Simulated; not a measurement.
# GaAlGeH5OF at 11 levels of theory: results, times and hardware

GaAlGeH5OF (SMILES [F][AlH][O][GaH][GeH3]) has 10 atoms, and is taken here as neutral and with spin multiplicity 1. A run at the CCSD(T)/def2-SVP level (135 basis functions) needed 21 s, on 4 threads of an Arm Neoverse V2. Every run below took under a minute.

Neighbour distances include: Ga–Ge 2.44 Å, Ga–O 1.78 Å, Al–F 1.65 Å, Al–O 1.66 Å. Single points, computed with an electronic-structure code. Each one ran with 4 threads of an Arm Neoverse V2.

| Method | Basis | Energy (hartree) | Correlation energy (hartree) | HOMO–LUMO gap (eV) | Dipole (D) | Wall time | Notes |
| --- | --- | --- | --- | --- | --- | --- | --- |
| LDA | def2-TZVPP (270 functions) | −4414.16071 | – | 3.99 | – | 1.8 s |  |
| BLYP-D4 | def2-TZVPP (270 functions) | −4422.73039 | – | 4.05 | – | 3.1 s |  |
| B97M-V | def2-TZVPP (270 functions) | −4421.74071 | – | 4.47 | – | 13 s |  |
| r²SCAN-D4 | def2-TZVPP (270 functions) | −4422.48761 | – | 4.58 | 1.81 | 7.0 s | also forces |
| BHLYP-D4 | def2-TZVPP (270 functions) | −4422.50703 | – | 7.77 | – | 6.0 s |  |
| HSE06-D4 | def2-TZVPP (270 functions) | −4421.78836 | – | 5.24 | – | 6.0 s |  |
| PBE0-D4 | def2-TZVPP (270 functions) | −4421.80275 | – | 6.00 | – | 5.5 s |  |
| PBE-QIDH | def2-TZVPP (270 functions) | −4421.02805 | – | – | – | 9.5 s | 25 frozen orbitals |
| MP2 | def2-TZVPP (270 functions) | −4419.05752 | −1.05228 | – | – | 6.0 s | 25 frozen orbitals |
| RPA@PBE | def2-TZVPP (270 functions) | −4419.55924 | −1.65446 | – | – | 8.0 s | 25 frozen orbitals |
| CCSD(T) | def2-SVP (135 functions) | −4418.09882 | −0.91820 | – | – | 21 s | 25 frozen orbitals |

On like hardware and at like settings, PBE-QIDH/def2-TZVPP took about 5.3 times as long as LDA/def2-TZVPP, MP2/def2-TZVPP about 3.3 times and RPA@PBE/def2-TZVPP about 4.5 times. No ratio to LDA/def2-TZVPP is drawn for r²SCAN-D4/def2-TZVPP or CCSD(T)/def2-SVP, since the runs differ in settings.

The CCSD(T)/def2-SVP run was launched with `dft run in.yaml --threads 4 --pin off --events-out ev --progress --plain --max-ram 10444MiB`.

Each time is the wall time of a single run on a host shared with other jobs, which makes it rough. The program was a development build of December 2026, and later builds may differ in speed. Unless noted, its times include a search for a lower state from other starts. The results hold for the settings shown, and need not be converged.
